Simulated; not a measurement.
What HF and r²SCAN cost for CH3LiN

CH3LiN has 6 atoms, and is taken here as neutral and with spin multiplicity 2. A run at the r²SCAN-D4/def2-SVP level (52 basis functions) finished in 2.2 s, on 1 thread of an Arm Neoverse V1. Every run below took under ten seconds.

Neighbour distances: C–N 1.20 Å, Li–N 1.78 Å, C–H 1.09 Å. No bond of normal length joins CHLiN, H and H, which come within 0.81 Å. Single points, computed with an electronic-structure code. Settings: unrestricted. Hardware for each run: 1 thread of an Arm Neoverse V1.

Method     Basis                    Energy (hartree)  Wall time  Notes
r²SCAN-D4  def2-SVP (52 functions)  −101.94681        2.2 s      no search from other starts
HF         STO-3G (18 functions)    −100.10104        0.22 s

No cost ratio is given, since the runs differ in settings. ⟨S²⟩ of the unrestricted determinant reaches 1.43, against 0.75 for a pure spin state.

The r²SCAN-D4/def2-SVP run was launched with:
    dft run input.yaml --threads 1 --pin off --max-ram 2610MiB --events-out events.jsonl --progress --plain --runs-dir runs

Each time is the wall time of a single run on a host shared with other jobs, which makes it rough. The program was a development build of December 2026, and later builds may differ in speed. Unless noted, its times include a search for a lower state from other starts. Results belong to these settings; their convergence is not shown here.
